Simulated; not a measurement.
How long does CCSD(T) take for BNHOF?

BNHOF (SMILES O=NBF) has 5 atoms, and is taken here as neutral and with spin multiplicity 3, which need not be its ground state. A run at the CCSD(T)/def2-TZVPP level (138 basis functions) needed 70 s, on 2 threads of an Arm Neoverse V1. Every run below took under five minutes.

Neighbour distances: N–O 1.20 Å, B–F 1.31 Å, B–N 1.45 Å, B–H 1.19 Å. Single points, computed with an electronic-structure code. Settings: unrestricted. Each run used 2 threads of an Arm Neoverse V1.

Method   Basis                       Energy (hartree)  Correlation energy (hartree)  Dipole (D)  Wall time  Notes
PBE0     def2-TZVPD (163 functions)  −255.08542        –                             0.75        3.9 s      also forces
CCSD(T)  def2-TZVPP (138 functions)  −254.89924        −0.77686                      –           70 s       4 frozen orbitals

No ratio is drawn from the two times, since the runs differ in settings.

The CCSD(T)/def2-TZVPP run was launched with:
    dft run input.yaml --threads 2 --pin off --max-ram 4350MiB --events-out events.jsonl --progress --plain --runs-dir runs

Each time is the wall time of a single run on a host shared with other jobs, which makes it rough. The program was a development build of December 2026, and later builds may differ in speed. Unless noted, its times include a search for a lower state from other starts. The results hold for the settings shown, and need not be converged.
